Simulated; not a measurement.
CH8O4Si2: results and run times by method

CH8O4Si2 (SMILES O[SiH2]C[Si](O)(O)O) has 15 atoms, and is taken here as neutral and with spin multiplicity 1. A run at the CCSD(T)/def2-TZVPP level (351 basis functions) needed 13 s, on one NVIDIA H100 GPU and 2 threads of an AMD EPYC 7R13 (Zen 3). Every run below took under a minute.

Neighbour distances include: Si–O 1.63 to 1.65 Å, Si–C 1.85 to 1.88 Å, Si–H 1.48 to 1.49 Å, O–H 0.96 to 0.97 Å. Single points, run with an electronic-structure code. Each one ran with one NVIDIA H100 GPU and 2 threads of an AMD EPYC 7R13 (Zen 3).

Method     Basis                       Energy (hartree)  Correlation energy (hartree)  HOMO–LUMO gap (eV)  Dipole (D)  Wall time  Notes
PBE-D4     def2-TZVPP (351 functions)  −922.54608        –                             6.09                3.48        4.2 s      also forces
r²SCAN-D4  def2-TZVPP (351 functions)  −923.00186        –                             7.12                3.54        5.5 s      also forces
PBE0-D4    def2-TZVPP (351 functions)  −922.61272        –                             8.46                –           4.6 s
ωB97M-V    def2-TZVPP (351 functions)  −923.07116        –                             12.20               3.54        8.0 s      also forces
ωB97X-V    def2-TZVPP (351 functions)  −923.01365        –                             12.78               –           8.5 s
B2PLYP     def2-TZVPP (351 functions)  −922.75153        –                             –                   –           4.3 s      15 frozen orbitals
MP2        def2-QZVPP (665 functions)  −921.79381        −1.48692                      –                   –           4.8 s      15 frozen orbitals
CCSD(T)    def2-TZVPP (351 functions)  −921.73708        −1.46556                      –                   –           13 s       15 frozen orbitals

No ratio to PBE-D4/def2-TZVPP is drawn for the higher levels, because of different settings or a GPU on a shared host.

The CCSD(T)/def2-TZVPP run was launched with:
    dft run in.yaml --threads 2 --pin off --events-out ev --progress --plain --max-ram 22528MiB --backend cuda --devices 0, --max-vram 18GiB

Times are wall-clock times, each measured once on a host shared with other jobs, which makes it rough. Other jobs may have used the GPU too. The program was a development build of December 2026, and later builds may differ in speed. Unless noted, its times include a search for a lower state from other starts. The results hold for the settings shown, and need not be converged.
